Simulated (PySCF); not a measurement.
# The cost of calculations on C8H4FN

C8H4FN (SMILES N#Cc1c(F)ccc2c1C2) has 14 atoms, and is taken here as neutral and with spin multiplicity 1. An NMR calculation at the PBE0/pcSseg-1 level (190 basis functions) took 26 s in PySCF, on 1 thread of an Arm Neoverse V1.

Neighbour distances: C–F 1.34 Å, C–N 1.15 Å, C–C 1.36 to 1.49 Å, C–H 1.08 Å. NMR calculations with field gradients, run with PySCF 2.14.0 (with in-house routines). Settings: density fitting. Hardware for each run: 1 thread of an Arm Neoverse V1.

| Method | Basis | Mean C shielding (ppm) | Mean H shielding (ppm) | HOMO–LUMO gap (eV) | Wall time | Notes |
| --- | --- | --- | --- | --- | --- | --- |
| OLYP | IGLO-II (244 functions) | 75.3 | 26.68 | 3.76 | 34 s | continuum solvent, benzene; also a triplet excitation |
| PBE0 | pcSseg-1 (190 functions) | 70.1 | 26.16 | 5.63 | 26 s |  |

No cost ratio is given, since the runs differ in settings.

Each time is the wall time of a single run on a shared host, where other jobs can slow it. Results belong to these settings; their convergence is not shown here.
